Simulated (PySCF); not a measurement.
# The cost of calculations on C2H4FNO2Si2

C2H4FNO2Si2 (SMILES N#C[SiH]1OC[SiH](F)O1) has 12 atoms, and is taken here as neutral and with spin multiplicity 1. A run at the PBE0/def2-TZVP level (284 basis functions) took 55 s in PySCF, on 1 thread of an Intel Xeon at 2.5 GHz.

Neighbour distances include: Si–F 1.62 Å, Si–O 1.66 to 1.67 Å, Si–C 1.86 to 1.91 Å, C–O 1.43 Å. NMR calculation, run with PySCF 2.14.0 (with in-house routines). Settings: pcSseg-1 (170 functions); density fitting; continuum solvent, chloroform. ωB97X-D took 65 s on 1 thread of an Intel Xeon at 2.5 GHz. Result: mean C shielding 92.6 ppm, mean H shielding 26.94 ppm, HOMO–LUMO gap 11.42 eV.

The geometry is the same as above. Single point, computed with PySCF 2.14.0 (with in-house routines). Settings: def2-TZVP (284 functions); density fitting; continuum solvent, chloroform. PBE0 took 55 s on 1 thread of an Intel Xeon at 2.5 GHz. Result: energy −962.37068 hartree, HOMO–LUMO gap 7.47 eV, dipole 5.31 D.

Each time is the wall time of a single run on a shared host, where other jobs can slow it. The results hold for the settings shown, and need not be converged.
